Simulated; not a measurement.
# What BLYP and CCSD(T) cost for C2H6BFGe

C2H6BFGe (SMILES C[CH]1[GeH2][B]1F) has 11 atoms, and is taken here as neutral and with spin multiplicity 1. A run at the CCSD(T)/def2-TZVPP level (256 basis functions) took 83 s, on 4 threads of an AMD EPYC 9R45 (Zen 5).

Neighbour distances include: Ge–C 2.20 Å, B–Ge 1.98 Å, B–F 1.32 Å, C–C 1.51 Å. Single points, run with an electronic-structure code. Each one ran with 4 threads of an AMD EPYC 9R45 (Zen 5).

| Method | Basis | Energy (hartree) | Correlation energy (hartree) | HOMO–LUMO gap (eV) | Dipole (D) | Wall time | Notes |
| --- | --- | --- | --- | --- | --- | --- | --- |
| BLYP-D4 | def2-TZVPP (256 functions) | −2281.60419 | – | 3.70 | – | 1.0 s |  |
| revPBE-D4 | def2-TZVPP (256 functions) | −2281.39665 | – | 3.76 | – | 1.0 s |  |
| B97M-V | def2-TZVPP (256 functions) | −2281.19103 | – | 4.16 | – | 3.9 s |  |
| r²SCAN-D4 | def2-TZVPP (256 functions) | −2281.48325 | – | 4.11 | 1.47 | 2.1 s | also forces |
| BHLYP-D4 | def2-TZVPP (256 functions) | −2281.48167 | – | 7.26 | – | 1.6 s |  |
| HSE06-D4 | def2-TZVPP (256 functions) | −2281.10150 | – | 4.77 | – | 1.8 s |  |
| PBE0-D4 | def2-TZVPP (256 functions) | −2281.11212 | – | 5.54 | – | 1.6 s |  |
| B2PLYP | def2-TZVPP (256 functions) | −2281.07189 | – | – | – | 2.7 s | 13 frozen orbitals |
| MP2 | def2-QZVPP (497 functions) | −2280.09997 | −1.26517 | – | – | 13 s | 13 frozen orbitals |
| RPA@PBE | def2-TZVPP (256 functions) | −2280.23644 | −1.52262 | – | – | 2.5 s | 13 frozen orbitals |
| CCSD(T) | def2-TZVPP (256 functions) | −2279.80271 | −1.01881 | – | – | 83 s | 13 frozen orbitals |

At the same numerical settings on the same kind of machine, B2PLYP/def2-TZVPP took about 2.7 times as long as BLYP-D4/def2-TZVPP, RPA@PBE/def2-TZVPP about 2.5 times and CCSD(T)/def2-TZVPP about 83 times. No ratio to BLYP-D4/def2-TZVPP is drawn for r²SCAN-D4/def2-TZVPP or MP2/def2-QZVPP, since the runs differ in settings.

The CCSD(T)/def2-TZVPP run was launched with `dft run in.yaml --threads 4 --pin off --events-out ev --progress --plain --max-ram 10444MiB`.

Times are wall-clock times, each measured once on a shared host, where other jobs can slow it. The program was a development build of December 2026, and later builds may differ in speed. Unless noted, its times include a search for a lower state from other starts. Results belong to these settings; their convergence is not shown here.
